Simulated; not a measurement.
# The cost of calculations on C4H3N3

C4H3N3 (SMILES N#Cc1cc[nH]n1) has 10 atoms, and is taken here as neutral and with spin multiplicity 1. A run at the CCSD(T)/def2-SVP level (113 basis functions) needed 28 s, on 2 threads of an Intel Xeon at 2.5 GHz (Skylake/Cascade Lake). Every run below took under a minute.

Neighbour distances include: N–N 1.33 Å, C–N 1.16 to 1.36 Å, C–C 1.38 to 1.43 Å, N–H 1.01 Å. Single points, run with an electronic-structure code. Each one ran with 2 threads of an Intel Xeon at 2.5 GHz (Skylake/Cascade Lake).

| Method | Basis | Energy (hartree) | Correlation energy (hartree) | Wall time | Notes |
| --- | --- | --- | --- | --- | --- |
| MP2 | def2-TZVPP (259 functions) | −317.84992 | −1.20911 | 19 s | 7 frozen orbitals |
| CCSD(T) | def2-SVP (113 functions) | −317.33860 | −1.05847 | 28 s | 7 frozen orbitals |

No cost ratio is given, since the runs differ in settings.

Another geometry was used too. Neighbour distances include: N–N 1.32 Å, C–N 1.15 to 1.35 Å, C–C 1.37 to 1.42 Å, N–H 1.01 Å. Single point, run with an electronic-structure code. Settings: def2-SVP (113 functions); no search from other starts. r²SCAN-D4 took 3.3 s on 2 threads of an Intel Xeon at 2.5 GHz (Skylake/Cascade Lake). Result: energy −318.03051 hartree, HOMO–LUMO gap 5.43 eV.

The CCSD(T)/def2-SVP run was launched with `dft run input.yaml --threads 2 --pin off --max-ram 5220MiB --events-out events.jsonl --progress --plain --runs-dir runs`.

Each time is the wall time of a single run on a shared host, where other jobs can slow it. The times of the program are those of a development build of December 2026. Unless noted, its times include a search for a lower state from other starts. Results belong to these settings; their convergence is not shown here.
